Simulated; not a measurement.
# How long does r²SCAN take for Ir2Rh?

The system is a crystal of composition Ir2Rh. A run at the r²SCAN level (6 atoms, 18×18×4 k mesh) needed 57 s, on 4 threads of an Arm Neoverse V2. Every run below took under a minute.

Cell: 6 atoms, space group P6_3/mmc, edges of 2.740, 2.740 and 13.288 Å, angles of 90°, 90° and 120°, 14.40 Å³ per atom. Single points with forces and stress, run with an electronic-structure code. Settings: no spin polarisation. Each run used 4 threads of an Arm Neoverse V2.

| Method | Basis | k mesh | Gap (eV) | Pressure (GPa) | Largest force (eV/Å) | Wall time | Notes |
| --- | --- | --- | --- | --- | --- | --- | --- |
| PBE | PAW, 420 eV | 6×6×2 | none | 0.4 | 0.155 | 0.91 s |  |
| r²SCAN | PAW, 500 eV | 18×18×4 | none | −7.0 | 0.058 | 57 s | also bands on a path, DOS, Bader charges, populations and fields on a grid |

No ratio is drawn from the two times, since the runs differ in settings.

The r²SCAN run was launched with `dft run input.yaml --threads 4 --pin off --max-ram 8192MiB --backend cpu --events-out ev --progress --plain --runs-dir out`.

Each time is the wall time of a single run on a host shared with other jobs, which makes it rough. The program was a development build of December 2026, and later builds may differ in speed. Results belong to these settings; their convergence is not shown here.
